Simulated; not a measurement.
# Timings for NiSi24: PBEsol and HSE06

The system is a supercell of composition NiSi24 with a charge of +2 per cell. A run at the HSE06 level (25 atoms, 1×1×1 shifted k mesh) needed 7.3 s, on one NVIDIA H100 GPU and 4 threads of an AMD EPYC 7R13 (Zen 3). Every run below took under ten seconds.

Cell: 25 atoms, edges of 7.683, 7.683 and 11.525 Å, angles of 60°, 19.24 Å³ per atom. Single point with forces, populations and analysis of states, run with an electronic-structure code. Settings: plane waves to 420 eV with PAW; a 1×1×1 shifted k mesh; no spin polarisation; symmetry off. HSE06 took 7.3 s on one NVIDIA H100 GPU and 4 threads of an AMD EPYC 7R13 (Zen 3). Result: largest force 0.181 eV/Å.

At one k point in this cell, the results of HSE06 may be off.

Starting cell: 25 atoms, edges of 7.683, 7.683 and 11.525 Å, angles of 60°, 19.24 Å³ per atom. Its atoms' positions may differ from those above. Relaxation of the atoms, computed with an electronic-structure code. Further output: populations. Settings: plane waves to 420 eV with PAW; a 1×1×1 shifted k mesh; no spin polarisation; symmetry off. PBEsol took 7.3 s on one NVIDIA H100 GPU and 4 threads of an AMD EPYC 7R13 (Zen 3). Result: gap 0.55 eV.

The HSE06 run was launched with `dft run in.yaml --threads 4 --pin off --max-ram 42750MiB --runs-dir r --events-out ev --progress --plain --backend cuda --devices 0, --max-vram 37GiB`.

Times are wall-clock times, each measured once on a shared host, where other jobs can slow it. Other jobs may have used the GPU too. The program was a development build of December 2026, and later builds may differ in speed. Gaps lie between the cell's highest filled and lowest empty level on the k mesh. The 1×1×1 mesh is coarse, and a denser one would cost more. The results hold for the settings shown, and need not be converged.
